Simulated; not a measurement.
# The cost of calculations on NaAl35N36H

The system is a supercell of composition NaAl35N36H. A run at the HSE06 level (73 atoms, 1×1×1 shifted k mesh) took 5.2 min, on 8 threads of an Arm Neoverse V2, building on an earlier run.

Cell: 73 atoms, edges of 9.389, 9.389 and 10.035 Å, angles of 90°, 90° and 120°, 10.49 Å³ per atom. Single points with forces, computed with an electronic-structure code. Settings: spin-polarised; total moment held. Hardware for each run: 8 threads of an Arm Neoverse V2.

| Method | Basis | k mesh | Gap (eV) | Largest force (eV/Å) | Net moment (μB) | Wall time | Notes |
| --- | --- | --- | --- | --- | --- | --- | --- |
| PBE | PAW (an earlier set), 420 eV | 2×2×2 shifted | 0.20 | 0.082 | 1.00 | 71 s | started from an earlier run; also populations, field gradients and analysis of states |
| r²SCAN | PAW (an earlier set), 500 eV | 1×1×1 shifted | 0.23 | 0.438 | 1.00 | 34 s |  |
| HSE06 | PAW (an earlier set), 420 eV | 1×1×1 shifted | 0.66 | 0.448 | 1.00 | 5.2 min | started from an earlier run; also populations, field gradients and analysis of states |

No ratio to PBE is drawn for r²SCAN or HSE06, since the runs differ in settings. At one k point in this cell, the results of HSE06 may be off.

The HSE06 run was launched with `dft run input.yaml --threads 8 --pin off --max-ram 19783MiB --backend cpu --events-out ev --progress --plain --runs-dir out`.

Each time is the wall time of a single run on a shared host, where other jobs can slow it. The times of the program are those of a development build of December 2026. With spin, its times can include a search for a lower state. Gaps lie between the cell's highest filled and lowest empty level on the k mesh. The 1×1×1 mesh is coarse, and a denser one would cost more. The results hold for the settings shown, and need not be converged.
